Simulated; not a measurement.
# CH3BN: results and run times by method

CH3BN (SMILES B#C[NH3+]) has 6 atoms, and is taken here with a charge of +1 and with spin multiplicity 1. A run at the CCSD(T)/def2-TZVPP level (135 basis functions) finished in 16 s, on 2 threads of an AMD EPYC 7B13 (Zen 3). Every run below took under a minute.

Neighbour distances: C–N 1.43 Å, B–C 1.37 Å, N–H 1.03 Å. Single points, run with an electronic-structure code. Settings: def2-TZVPP (135 functions). Hardware for each run: 2 threads of an AMD EPYC 7B13 (Zen 3).

| Method | Energy (hartree) | Correlation energy (hartree) | HOMO–LUMO gap (eV) | Wall time | Notes |
| --- | --- | --- | --- | --- | --- |
| PBE-D4 | −118.86745 | – | – | 1.4 s |  |
| r²SCAN-D4 | −118.94308 | – | – | 2.4 s |  |
| B3LYP-D4 | −119.02739 | – | – | 1.2 s |  |
| PBE0-D4 | −118.86656 | – | 2.26 | 1.2 s |  |
| ωB97M-V | −118.96442 | – | – | 7.0 s |  |
| CCSD(T) | −118.78060 | −0.52204 | – | 16 s | 3 frozen orbitals |

At the same numerical settings on the same kind of machine, r²SCAN-D4 took about 1.7 times as long as PBE-D4, ωB97M-V about 5.0 times and CCSD(T) about 11 times.

The CCSD(T) run was launched with `dft run in.yaml --threads 2 --pin off --events-out ev --progress --plain --max-ram 4352MiB`.

Times are wall-clock times, each measured once on a shared host, where other jobs can slow it. The program was a development build of December 2026, and later builds may differ in speed. Unless noted, its times include a search for a lower state from other starts. The results hold for the settings shown, and need not be converged.
